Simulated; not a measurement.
# How long does RPA@PBE take for TiP2H6Br4?

TiP2H6Br4 has 13 atoms, and is taken here as neutral and with spin multiplicity 1. A run at the RPA@PBE/def2-SVP level (225 basis functions) took 14 s, on 4 threads of an Arm Neoverse V2, building on an earlier run. Every run below took under a minute.

Neighbour distances: Ti–Br 2.43 to 2.45 Å, Ti–P 2.60 Å, P–H 1.43 Å. Single points, run with an electronic-structure code. Settings: no search from other starts. Hardware for each run: 4 threads of an Arm Neoverse V2.

| Method | Basis | Energy (hartree) | Correlation energy (hartree) | HOMO–LUMO gap (eV) | Wall time | Notes |
| --- | --- | --- | --- | --- | --- | --- |
| PBE-D4 | def2-SVP (225 functions) | −11829.00978 | – | 1.58 | 4.6 s | started from an earlier run |
| r²SCAN-D4 | def2-TZVP (347 functions) | −11832.54802 | – | 1.91 | 21 s | started from an earlier run |
| HF | STO-3G (114 functions) | −11696.18678 | – | 12.43 | 1.5 s |  |
| PBE0-D4 | def2-SVP (225 functions) | −11829.43190 | – | 3.44 | 9.0 s | started from an earlier run |
| MP2 | def2-SVP (225 functions) | −11823.20400 | −1.55261 | – | 11 s | 51 frozen orbitals; started from an earlier run |
| RPA@PBE | def2-SVP (225 functions) | −11823.87234 | −2.36188 | – | 14 s | 51 frozen orbitals; started from an earlier run |

No ratio to PBE-D4/def2-SVP is drawn for the higher levels, because of different settings or a start from an earlier run.

The RPA@PBE/def2-SVP run was launched with `dft run in.yaml --threads 4 --pin off --events-out ev --progress --plain --max-ram 4787MiB`.

Times are wall-clock times, each measured once on a shared host, where other jobs can slow it. The program was a development build of December 2026, and later builds may differ in speed. Results belong to these settings; their convergence is not shown here.
